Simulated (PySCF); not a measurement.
What PBE and B3LYP cost for C11H18N2O

C11H18N2O (SMILES CCC(C)c1ncc(C(C)C)[nH]c1=O) has 32 atoms, and is taken here as neutral and with spin multiplicity 1. An NMR calculation at the B3LYP/pcSseg-1 level (328 basis functions) took 6.2 min in PySCF, on 1 thread of an AMD EPYC 9R14 (Zen 4). Every run below took under ten minutes.

Neighbour distances include: C–O 1.22 Å, C–N 1.29 to 1.39 Å, C–C 1.36 to 1.53 Å, N–H 1.01 Å. NMR calculations, computed with PySCF 2.14.0 (with in-house routines). Settings: pcSseg-1 (328 functions); density fitting. Hardware for each run: 1 thread of an AMD EPYC 9R14 (Zen 4).

Method  Mean C shielding (ppm)  Mean H shielding (ppm)  HOMO–LUMO gap (eV)  Wall time  Notes
PBE     110.4                   29.52                   3.07                8.2 min
B3LYP   108.6                   29.71                   4.54                6.2 min
PBE0    114.7                   29.60                   4.91                5.5 min    also fields on a grid

No ratio to PBE is drawn for B3LYP or PBE0, because of different settings or possibly different loads on the hosts. A busy host probably lengthened the runs of PBE, B3LYP and PBE0.

Times are wall-clock times, each measured once on a host shared with other jobs, which makes it rough. Results belong to these settings; their convergence is not shown here.
